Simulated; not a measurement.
Timings for C3H10BClO: BLYP, CCSD(T) and more

C3H10BClO (SMILES C[OH+][B-](C)(C)Cl) has 16 atoms, and is taken here as neutral and with spin multiplicity 1. A run at the CCSD(T)/def2-SVP level (138 basis functions) needed 6.0 s, on 4 threads of an Intel Xeon 6975P-C (Granite Rapids). Every run below took under ten seconds.

Neighbour distances include: B–Cl 1.85 Å, C–O 1.43 Å, B–O 1.69 Å, B–C 1.59 Å. Single points, run with an electronic-structure code. Each one ran with 4 threads of an Intel Xeon 6975P-C (Granite Rapids).

Method     Basis                       Energy (hartree)  Correlation energy (hartree)  HOMO–LUMO gap (eV)  Dipole (D)  Wall time  Notes
BLYP-D4    def2-TZVPP (337 functions)  −680.67823        –                             4.98                –           2.0 s
revPBE-D4  def2-TZVPP (337 functions)  −680.64412        –                             5.16                –           1.8 s
B97M-V     def2-TZVPP (337 functions)  −680.64144        –                             5.78                –           6.5 s
r²SCAN-D4  def2-TZVPP (337 functions)  −680.60879        –                             6.04                5.16        3.7 s      also forces
HF         6-31G* (108 functions)      −678.49348        –                             –                   –           0.45 s
BHLYP-D4   def2-TZVPP (337 functions)  −680.65117        –                             9.29                –           2.9 s
HSE06-D4   def2-TZVPP (337 functions)  −680.33658        –                             6.59                –           3.1 s
PBE0-D4    def2-TZVPP (337 functions)  −680.35843        –                             7.37                –           3.1 s
B2PLYP     def2-TZVPP (337 functions)  −680.44125        –                             –                   –           5.5 s      10 frozen orbitals
MP2        def2-TZVPP (337 functions)  −679.71099        −1.09178                      –                   –           4.2 s      10 frozen orbitals
RPA@PBE    def2-TZVPP (337 functions)  −680.36913        −1.81128                      –                   –           5.5 s      10 frozen orbitals
CCSD(T)    def2-SVP (138 functions)    −679.17487        −0.95804                      –                   –           6.0 s      10 frozen orbitals

At the same numerical settings on the same kind of machine, B2PLYP/def2-TZVPP took about 2.8 times as long as BLYP-D4/def2-TZVPP, MP2/def2-TZVPP about 2.1 times and RPA@PBE/def2-TZVPP about 2.8 times. No ratio to BLYP-D4/def2-TZVPP is drawn for r²SCAN-D4/def2-TZVPP or CCSD(T)/def2-SVP, since the runs differ in settings.

The CCSD(T)/def2-SVP run was launched with:
    dft run in.yaml --threads 4 --pin off --events-out ev --progress --plain --max-ram 11315MiB

Each time is the wall time of a single run on a shared host, where other jobs can slow it. The program was a development build of December 2026, and later builds may differ in speed. Unless noted, its times include a search for a lower state from other starts. Results belong to these settings; their convergence is not shown here.
